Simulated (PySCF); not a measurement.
# C4H4F2: results and run times by method

C4H4F2 (SMILES C=C=CC(F)F) has 10 atoms, and is taken here as neutral and with spin multiplicity 1. An NMR calculation at the B3LYP/pcSseg-2 level (272 basis functions) took 40 s in PySCF, on 1 thread of an Arm Neoverse N1. Every run below took under a minute.

Neighbour distances: C–F 1.35 Å, C–C 1.31 to 1.49 Å, C–H 1.09 to 1.10 Å. NMR calculations, run with PySCF 2.14.0 (with in-house routines). Settings: pcSseg-2 (272 functions); density fitting. Each one ran with 1 thread of an Arm Neoverse N1.
- LDA: 44 s; mean C shielding 43.8 ppm, mean H shielding 25.15 ppm, HOMO–LUMO gap 5.58 eV
- PBE: 52 s; mean C shielding 46.8 ppm, mean H shielding 25.63 ppm, HOMO–LUMO gap 5.62 eV
- B3LYP: 40 s; mean C shielding 45.5 ppm, mean H shielding 25.88 ppm, HOMO–LUMO gap 7.38 eV

On like hardware and at like settings, B3LYP took about 0.77 times as long as PBE. A ratio under one can come from fewer iterations or a quieter host.

Each time is the wall time of a single run on a shared host, where other jobs can slow it. Results belong to these settings; their convergence is not shown here.
